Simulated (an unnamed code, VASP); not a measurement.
# What PBE and r²SCAN cost for RbCN3H4

The system is a periodic cell of composition RbCN3H4. A run at the r²SCAN level (36 atoms, 4×4×4 k mesh) finished in 5.4 min in VASP, on one NVIDIA H100 GPU and 4 MPI ranks on an AMD EPYC 7R13 (Zen 3).

Cell: 36 atoms, space group Pnma, edges of 6.937, 7.001 and 7.509 Å, angles of 90°, 10.13 Å³ per atom. Single point with forces, stress and field gradients, computed with VASP 6.6.1. Settings: plane waves to 580 eV with PAW (C, H, N, Rb_sv); a 4×4×4 k mesh; no spin polarisation. r²SCAN took 5.4 min on one NVIDIA H100 GPU and 4 MPI ranks on an AMD EPYC 7R13 (Zen 3). Result: gap 4.51 eV, pressure −0.9 GPa, largest force 0.295 eV/Å.

The time of r²SCAN includes a first step with PBE, which took 2.8 min.

Starting cell: 36 atoms, space group Pnma, edges of 6.937, 7.001 and 7.509 Å, angles of 90°, 10.13 Å³ per atom. Relaxation of the atoms, computed with the unnamed code. Further output: populations and field gradients. Settings: plane waves to 420 eV with PAW; a 4×4×4 k mesh; no spin polarisation; PBE. Result: gap 3.97 eV.

Each step of the r²SCAN run was launched with `mpirun -np 4 vasp_std > vasp.out`.

Each time is the wall time of a single run on a shared host, where other jobs can slow it. Other jobs may have used the GPU too. Gaps are read on the k mesh, which can miss the band edges. The results hold for the settings shown, and need not be converged.
